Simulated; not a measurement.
C4H8Cl2 at 8 levels of theory: results, times and hardware

C4H8Cl2 has 14 atoms, and is taken here with a charge of +1 and with spin multiplicity 2. A run at the CCSD(T)/def2-TZVPP level (320 basis functions) took 64 s, on one NVIDIA H100 GPU and 2 threads of an AMD EPYC 7R13 (Zen 3). Every run below took under five minutes.

Neighbour distances: C–Cl 1.79 Å, C–C 1.51 to 1.52 Å, C–H 1.09 to 1.10 Å. Single points, computed with an electronic-structure code. Settings: unrestricted. Hardware for each run: one NVIDIA H100 GPU and 2 threads of an AMD EPYC 7R13 (Zen 3).

Method     Basis                       Energy (hartree)  Correlation energy (hartree)  Wall time  Notes
PBE-D4     def2-TZVPP (320 functions)  −1076.79723       –                             16 s
r²SCAN-D4  def2-TZVPP (320 functions)  −1077.21850       –                             12 s
B3LYP-D4   def2-TZVPP (320 functions)  −1077.41786       –                             11 s
PBE0-D4    def2-TZVPP (320 functions)  −1076.87580       –                             8.0 s
ωB97M-V    def2-TZVPP (320 functions)  −1077.20457       –                             11 s
B2PLYP     def2-TZVPP (320 functions)  −1076.94054       –                             10 s       14 frozen orbitals
MP2        def2-QZVPP (608 functions)  −1075.99579       −1.11121                      34 s       14 frozen orbitals
CCSD(T)    def2-TZVPP (320 functions)  −1076.01017       −1.15850                      64 s       14 frozen orbitals

No ratio to PBE-D4/def2-TZVPP is drawn for the higher levels, because of different settings or searches for a lower state.

The CCSD(T)/def2-TZVPP run was launched with:
    dft run in.yaml --threads 2 --pin off --events-out ev --progress --plain --max-ram 22528MiB --backend cuda --devices 0, --max-vram 18GiB

Times are wall-clock times, each measured once on a shared host, where other jobs can slow it. Other jobs may have used the GPU too. The program was a development build of December 2026, and later builds may differ in speed. Unless noted, its times include a search for a lower state from other starts. The results hold for the settings shown, and need not be converged.
